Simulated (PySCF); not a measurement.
# Timings for C4H12AlF2N: PBE0 and B3LYP

C4H12AlF2N (SMILES C[N+](C)([AlH3-])CC(F)F) has 20 atoms, and is taken here as neutral and with spin multiplicity 1. An NMR calculation at the B3LYP/pcSseg-1 level (203 basis functions) needed 65 s in PySCF, on 1 thread of an Arm Neoverse N1. Every run below took under five minutes.

Neighbour distances include: Al–N 2.09 Å, C–F 1.35 Å, C–N 1.47 Å, C–C 1.51 Å. NMR calculations, run with PySCF 2.14.0 (with in-house routines). Settings: pcSseg-1 (203 functions); density fitting. Each run used 1 thread of an Arm Neoverse N1.
- B3LYP: 65 s; mean C shielding 109.0 ppm, mean H shielding 28.19 ppm, HOMO–LUMO gap 7.62 eV
- PBE0 (continuum solvent, dichloromethane): 70 s; mean C shielding 115.9 ppm, mean H shielding 28.01 ppm, HOMO–LUMO gap 8.34 eV

No cost ratio is given, since the runs differ in settings.

Each time is the wall time of a single run on a shared host, where other jobs can slow it. Results belong to these settings; their convergence is not shown here.
